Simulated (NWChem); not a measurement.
# SiNH5Se at 2 levels of theory: results, times and hardware

SiNH5Se (SMILES [NH2+][SiH2][SeH]) has 8 atoms, and is taken here with a charge of +1 and with spin multiplicity 2. A run at the B3LYP/6-31G* level (74 basis functions) needed 68 s in NWChem, on 1 thread of an Intel Xeon 6975P-C (Granite Rapids).

Neighbour distances include: Si–Se 2.60 Å, Si–N 1.69 Å, Se–H 1.45 Å, Si–H 1.45 Å. Single points with forces, run with NWChem 7.3.0. Settings: unrestricted. Hardware for each run: 1 thread of an Intel Xeon 6975P-C (Granite Rapids).

| Method | Basis | Energy (hartree) | Wall time |
| --- | --- | --- | --- |
| HF | 3-21G (54 functions) | −2732.67361 | 11 s |
| B3LYP | 6-31G* (74 functions) | −2748.26249 | 68 s |

No cost ratio is given, since the runs differ in settings.

The B3LYP/6-31G* run was launched with `nwchem test.nw > test.out`.

Each time is the wall time of a single run on a host shared with other jobs, which makes it rough. The results hold for the settings shown, and need not be converged.
